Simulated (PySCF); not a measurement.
# What KT3 and PBE0 cost for C5H16N2Si2

C5H16N2Si2 (SMILES CC1C[SiH2]N[SiH]1N(C)C) has 25 atoms, and is taken here as neutral and with spin multiplicity 1. An NMR calculation at the PBE0/pcSseg-1 level (247 basis functions) took 64 s in PySCF, on 1 thread of an Arm Neoverse V2. Every run below took under five minutes.

Neighbour distances include: Si–N 1.74 to 1.75 Å, Si–C 1.89 to 1.91 Å, C–N 1.44 Å, C–C 1.52 to 1.54 Å. NMR calculations, run with PySCF 2.14.0 (with in-house routines). Settings: pcSseg-1 (247 functions); density fitting. Each one ran with 1 thread of an Arm Neoverse V2.

| Method | Mean C shielding (ppm) | Mean H shielding (ppm) | HOMO–LUMO gap (eV) | Wall time | Notes |
| --- | --- | --- | --- | --- | --- |
| KT3 | 155.0 | 29.09 | 4.89 | 77 s |  |
| PBE0 | 158.6 | 29.02 | 6.96 | 64 s | continuum solvent, tetrahydrofuran |

No ratio is drawn from the two times, since the runs differ in settings.

Each time is the wall time of a single run on a host shared with other jobs, which makes it rough. Results belong to these settings; their convergence is not shown here.
